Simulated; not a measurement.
# How long does PBE0 take for Nb2O5?

Nb2O5 has 7 atoms, and is taken here as neutral and with spin multiplicity 1. A run at the PBE0-D4/def2-TZVPD level (280 basis functions) took 3.2 s, on 4 threads of an AMD EPYC 9R45 (Zen 5). Every run below took under ten seconds.

Neighbour distances: Nb–Nb 3.03 Å, Nb–O 1.71 to 1.96 Å, O–O 1.45 Å. Single points, run with an electronic-structure code. Settings: def2-TZVPD (280 functions); no search from other starts; core potential. Each run used 4 threads of an AMD EPYC 9R45 (Zen 5).

| Method | Energy (hartree) | HOMO–LUMO gap (eV) | Wall time | Notes |
| --- | --- | --- | --- | --- |
| PBE-D4 | −490.08348 | 0.19 | 2.4 s | started from an earlier run |
| r²SCAN-D4 | −490.26959 | 0.63 | 3.0 s | started from an earlier run |
| PBE0-D4 | −489.93834 | 2.48 | 3.2 s |  |

No ratio to PBE-D4 is drawn for r²SCAN-D4 or PBE0-D4, because of different settings or a start from an earlier run.

The PBE0-D4 run was launched with `dft run in.yaml --threads 4 --pin off --events-out ev --progress --plain --max-ram 4787MiB`.

Times are wall-clock times, each measured once on a shared host, where other jobs can slow it. The program was a development build of December 2026, and later builds may differ in speed. The results hold for the settings shown, and need not be converged.
